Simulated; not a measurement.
# GaAlHCl: results and run times by method

GaAlHCl has 4 atoms, and is taken here as neutral and with spin multiplicity 3, which need not be its ground state. A run at the CCSDT(Q)/cc-pVDZ level (68 basis functions) finished in 68 s, on 1 thread of an Arm Neoverse V2. Every run below took under five minutes.

Neighbour distances: Ga–Al 2.36 Å, Al–Cl 2.10 Å, Ga–H 1.57 Å. Single points, run with an electronic-structure code. Settings: cc-pVDZ (68 functions). Each one ran with 1 thread of an Arm Neoverse V2.

| Method | Energy (hartree) | Correlation energy (hartree) | Wall time | Notes |
| --- | --- | --- | --- | --- |
| PBE | −2627.43855 | – | 2.6 s | unrestricted |
| revPBE | −2627.78132 | – | 2.6 s | unrestricted |
| r²SCAN | −2627.98955 | – | 7.0 s | unrestricted |
| HF | −2625.23998 | – | 2.6 s | unrestricted |
| B3LYP | −2628.13832 | – | 4.0 s | unrestricted |
| PBE0 | −2627.53975 | – | 4.5 s | unrestricted |
| ωB97M-V | −2627.90660 | – | 21 s | unrestricted |
| B2PLYP | −2627.36719 | – | 4.1 s | 24 frozen orbitals; unrestricted |
| RPA@PBE | −2625.61943 | −0.41832 | 4.5 s | 24 frozen orbitals; unrestricted |
| SC-NEVPT2(10,10) | −2625.46110 | – | 62 s | frozen core; restricted open-shell |
| CCSD(T) | −2625.50462 | −0.26464 | 11 s | 24 frozen orbitals; unrestricted |
| CCSDT(Q) | −2625.50670 | −0.26672 | 68 s | 24 frozen orbitals; unrestricted |

No ratio to PBE is drawn for the higher levels, because of different settings or searches for a lower state. CCSDT(Q) lies 2.08 millihartree below CCSD(T).

The CCSDT(Q) run was launched with `dft run in.yaml --threads 1 --pin off --events-out ev --progress --plain --max-ram 2393MiB`.

Each time is the wall time of a single run on a shared host, where other jobs can slow it. The times of the program are those of a development build of December 2026. Unless noted, its times include a search for a lower state from other starts. Results belong to these settings; their convergence is not shown here.
